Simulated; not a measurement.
# Timings for C8H6: r²SCAN, CCSD(T) and more

C8H6 (SMILES C#CC#CC=CC=C) has 14 atoms, and is taken here as neutral and with spin multiplicity 1. A run at the CCSD(T)/def2-SVP level (142 basis functions) took 31 s, on 4 threads of an Arm Neoverse V1. Every run below took under a minute.

Neighbour distances: C–C 1.23 to 1.44 Å, C–H 1.08 to 1.11 Å. Single points, run with an electronic-structure code. Hardware for each run: 4 threads of an Arm Neoverse V1.
- MP2 (def2-TZVPP, 332 functions; 8 frozen orbitals): 9.9 s; energy −307.61765 hartree, correlation energy −1.24062 hartree
- CCSD(T) (def2-SVP, 142 functions; 8 frozen orbitals): 31 s; energy −307.16867 hartree, correlation energy −1.12831 hartree

No cost ratio is given, since the runs differ in settings.

Another geometry was used too. Neighbour distances: C–C 1.21 to 1.44 Å, C–H 1.05 to 1.08 Å. Single point, run with an electronic-structure code. Settings: def2-SVP (142 functions); no search from other starts. r²SCAN-D4 took 1.7 s on 4 threads of an Arm Neoverse V1. Result: energy −307.87905 hartree.

The CCSD(T)/def2-SVP run was launched with `dft run input.yaml --threads 4 --pin off --max-ram 7830MiB --events-out events.jsonl --progress --plain --runs-dir runs`.

Times are wall-clock times, each measured once on a host shared with other jobs, which makes it rough. The program was a development build of December 2026, and later builds may differ in speed. Unless noted, its times include a search for a lower state from other starts. Results belong to these settings; their convergence is not shown here.
